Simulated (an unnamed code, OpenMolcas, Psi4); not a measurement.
# Timings for WOF4: PBE, CCSD(T) and more

WOF4 (SMILES [O]=[W]([F])([F])([F])[F]) has 6 atoms, and is taken here as neutral and with spin multiplicity 3, which need not be its ground state. A run at the CCSD(T)/def2-SVP level (102 basis functions) needed 6.5 min in the unnamed code, on 1 thread of an Intel Xeon 6975P-C (Granite Rapids).

Neighbour distances: W–F 1.85 Å, W–O 1.67 Å. Single points, computed with the unnamed code. Settings: def2-SVP (102 functions); unrestricted; core potential. Each one ran with 1 thread of an Intel Xeon 6975P-C (Granite Rapids).

| Method | Energy (hartree) | Correlation energy (hartree) | Wall time | Notes |
| --- | --- | --- | --- | --- |
| PBE | −541.00230 | – | 51 s |  |
| revPBE | −541.31462 | – | 55 s |  |
| r²SCAN | −541.23360 | – | 2.9 min |  |
| HF | −538.67555 | – | 40 s |  |
| B3LYP | −541.39956 | – | 29 s |  |
| BHLYP | −541.04505 | – | 72 s |  |
| PBE0 | −540.90840 | – | 28 s |  |
| MP2 | −539.87389 | −1.19834 | 42 s | 5 frozen orbitals |
| CCSD(T) | −539.90618 | −1.23063 | 6.5 min | 5 frozen orbitals |

No ratio to PBE is drawn for the higher levels, because of different settings or searches for a lower state. MP2 gives 97 % of the correlation energy of CCSD(T).

The geometry is the same as above. Single points, run with Psi4 1.11. Settings: def2-SVP (102 functions); unrestricted; core potential.

| Method | Energy (hartree) | Dipole (D) | Hardware | Notes |
| --- | --- | --- | --- | --- |
| M06-L | −541.36907 | 0.26 | 1 thread, Intel Xeon 6975P-C (Granite Rapids) | also forces |
| HF | −538.67544 | 2.33 | 1 thread, AMD EPYC (Zen 3) | also forces |
| ωB97X | −541.27564 | 1.71 | 1 thread, Intel Xeon 6975P-C (Granite Rapids) | also forces |
| B2PLYP | −540.85650 | – | 1 thread, Intel Xeon 6975P-C (Granite Rapids) | 5 frozen orbitals; density fitting for correlation |

The geometry is the same as above. Single points, computed with OpenMolcas 26.06. Settings: def2-SVP (102 functions); unrestricted; core potential. Each one ran with 1 thread of an Intel Xeon Platinum 8259CL (Cascade Lake).

| Method | Energy (hartree) | Dipole (D) |
| --- | --- | --- |
| PBE | −540.99764 | 4.49 |
| M06-L | −541.37048 | 0.40 |
| HF | −538.67555 | 2.32 |
| PBE0 | −540.88724 | 1.66 |

The CCSD(T) run was launched with `dft run job.yaml --threads 1 --pin off --max-ram 3480MiB --events-out events.jsonl --progress --plain --runs-dir runs`.

Each time is the wall time of a single run on a host shared with other jobs, which makes it rough. The times of the unnamed code are those of a development build of December 2026. Unless noted, its times include a search for a lower state from other starts. Results belong to these settings; their convergence is not shown here.
